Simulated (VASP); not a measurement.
# The cost of calculations on Sn4O4

The system is a slab of composition Sn4O4. A run at the r²SCAN-D3(BJ) level (8 atoms, 7×7×1 k mesh) needed 13 min in VASP, with 1 MPI rank on an AMD EPYC (Zen 5).

Cell: 8 atoms, edges of 3.820, 3.820 and 22.226 Å, angles of 90°. Single points with forces and stress, computed with VASP 6.6.1. Settings: a 7×7×1 k mesh; no spin polarisation. Each run used 1 MPI rank on an AMD EPYC (Zen 5).

| Method | Basis | Gap (eV) | Largest force (eV/Å) | Wall time | Notes |
| --- | --- | --- | --- | --- | --- |
| PBE-D3(BJ) | PAW (O, Sn_d), 520 eV | 2.58 | 0.097 | 3.3 min |  |
| r²SCAN-D3(BJ) | PAW (O, Sn_d), 580 eV | 2.82 | 0.384 | 13 min | also fields on a grid |

No ratio is drawn from the two times, since the runs differ in settings. The time of r²SCAN-D3(BJ) includes a first step with PBE, which took 3.8 min.

Each step of the r²SCAN-D3(BJ) run was launched with `mpirun -np 1 vasp_std > vasp.out`.

Times are wall-clock times, each measured once on a host shared with other jobs, which makes it rough. Gaps lie between the cell's highest filled and lowest empty level on the k mesh. The results hold for the settings shown, and need not be converged.
